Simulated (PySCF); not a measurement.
# C7H8P at 2 levels of theory: results, times and hardware

C7H8P (SMILES C=Cc1c[p-]cc1C) has 16 atoms, and is taken here with a charge of −1 and with spin multiplicity 1. A TDDFT calculation at the B3LYP/def2-SVPD level (228 basis functions) took 25 s in PySCF, on 1 thread of an Intel Xeon 6975P-C (Granite Rapids).

Neighbour distances: C–P 1.73 to 1.75 Å, C–C 1.34 to 1.50 Å, C–H 1.08 to 1.09 Å. TDDFT calculations with polarisability, computed with PySCF 2.14.0 (with in-house routines). Settings: def2-SVPD (228 functions); density fitting. Each run used 1 thread of an Intel Xeon 6975P-C (Granite Rapids).

| Method | Lowest singlet excitation (eV) | HOMO–LUMO gap (eV) | Wall time | Notes |
| --- | --- | --- | --- | --- |
| B3LYP | 3.83 | 4.20 | 25 s | 3 singlets and 2 triplets; continuum solvent, acetone |
| PBE0 | 3.82 | 4.34 | 24 s | 6 singlets and 2 triplets |

No cost ratio is given, since the runs differ in settings.

Times are wall-clock times, each measured once on a shared host, where other jobs can slow it. The results hold for the settings shown, and need not be converged.
